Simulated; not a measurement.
# What PBE and PBE0 cost for Li8Cl8

Li8Cl8 has 16 atoms, and is taken here with a charge of +1 and with spin multiplicity 2. A run at the PBE0-D4/def2-TZVP level (408 basis functions) took 42 s, on 4 threads of an Intel Xeon at 2.7 GHz, building on an earlier run.

Neighbour distances: Li–Cl 2.17 to 2.84 Å, Li–Li 2.94 Å. Single points, run with an electronic-structure code. Settings: def2-TZVP (408 functions); unrestricted; no search from other starts; started from an earlier run. Each run used 4 threads of an Intel Xeon at 2.7 GHz.

| Method | Energy (hartree) | Wall time |
| --- | --- | --- |
| PBE-D4 | −3740.90923 | 24 s |
| PBE0-D4 | −3741.23766 | 42 s |

No cost ratio is given, because of a start from an earlier run.

The PBE0-D4 run was launched with `dft run in.yaml --threads 4 --pin off --events-out ev --progress --plain --max-ram 6963MiB`.

Each time is the wall time of a single run on a shared host, where other jobs can slow it. The times of the program are those of a development build of December 2026. Results belong to these settings; their convergence is not shown here.
